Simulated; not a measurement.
# How long does r²SCAN take for BaMg4Si3?

The system is a crystal of composition BaMg4Si3. A relaxation of cell and atoms at the r²SCAN level (8 atoms, 8×8×6 k mesh) needed 5.9 min, on 1 thread of an Arm Neoverse N1. Every run below took under ten minutes.

Starting cell: 8 atoms, space group P4/mmm, edges of 4.610, 4.610 and 8.599 Å, angles of 90°, 22.84 Å³ per atom. Relaxations of cell and atoms, computed with an electronic-structure code. Settings: an 8×8×6 k mesh; no spin polarisation.
- PBE (plane waves to 420 eV with PAW): 75 s on 1 thread of an Arm Neoverse V2; relaxed volume 22.97 Å³/atom, no gap
- r²SCAN (plane waves to 500 eV with PAW): 5.9 min on 1 thread of an Arm Neoverse N1; relaxed volume 22.82 Å³/atom, no gap

No cost ratio is given, since the runs differ in hardware and settings.

The r²SCAN run was launched with `dft run input.yaml --threads 1 --pin off --max-ram 2560MiB --backend cpu --events-out ev --progress --plain --runs-dir out`.

Times are wall-clock times, each measured once on a host shared with other jobs, which makes it rough. The times of the program are those of a development build of December 2026. The results hold for the settings shown, and need not be converged.
